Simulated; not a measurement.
# Timings for MgHfIr2: PBE and r²SCAN

The system is a crystal of composition MgHfIr2. A relaxation of cell and atoms at the r²SCAN level (4 atoms, 12×12×12 k mesh) finished in 2.6 min, on 1 thread of an Arm Neoverse V1. Every run below took under five minutes.

Starting cell: 4 atoms, space group Fm-3m, edges of 4.523 Å, angles of 60°, 16.35 Å³ per atom. Relaxations of cell and atoms, run with an electronic-structure code. Settings: a 12×12×12 k mesh; no spin polarisation.

| Method | Basis | Relaxed volume (Å³/atom) | Gap (eV) | Wall time | Hardware |
| --- | --- | --- | --- | --- | --- |
| PBE | PAW, 420 eV | 16.33 | none | 38 s | 1 thread, Intel Xeon Platinum 8259CL (Cascade Lake) |
| r²SCAN | PAW, 500 eV | 15.98 | none | 2.6 min | 1 thread, Arm Neoverse V1 |

No ratio is drawn from the two times, since the runs differ in hardware and settings.

The r²SCAN run was launched with `dft run input.yaml --threads 1 --pin off --max-ram 2560MiB --backend cpu --events-out ev --progress --plain --runs-dir out`.

Times are wall-clock times, each measured once on a shared host, where other jobs can slow it. The times of the program are those of a development build of December 2026. Results belong to these settings; their convergence is not shown here.
